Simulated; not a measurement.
The cost of calculations on LuCoGaO4

The system is a crystal of composition LuCoGaO4. A run at the r²SCAN level (7 atoms, 6×6×6 k mesh) took 23 s, on 8 threads of an Arm Neoverse V2.

Cell: 7 atoms, space group R3m, edges of 8.696 Å, angles of 22.8°, 12.37 Å³ per atom. Single points with forces, stress and populations, run with an electronic-structure code. Settings: a 6×6×6 k mesh; spin-polarised. Each run used 8 threads of an Arm Neoverse V2.

Method    Basis        Gap (eV)  Pressure (GPa)  Largest force (eV/Å)  Net moment (μB)  Wall time  Notes
PBE+U     PAW, 420 eV  1.81      0.8             0.289                 3.00             8.0 s      U = 4 eV on Co
PBEsol+U  PAW, 420 eV  1.70      −5.4            0.263                 3.00             11 s       U = 4 eV on Co
r²SCAN    PAW, 500 eV  1.00      −5.7            –                     3.00             23 s

No ratio to PBE+U is drawn for r²SCAN, since the runs differ in settings.

The r²SCAN run was launched with:
    dft run input.yaml --threads 8 --pin off --max-ram 14336MiB --backend cpu --events-out ev --progress --plain --runs-dir out

Each time is the wall time of a single run on a shared host, where other jobs can slow it. The program was a development build of December 2026, and later builds may differ in speed. Gaps are read on the k mesh, which can miss the band edges. Some runs may not have reached the lowest state. The results hold for the settings shown, and need not be converged.
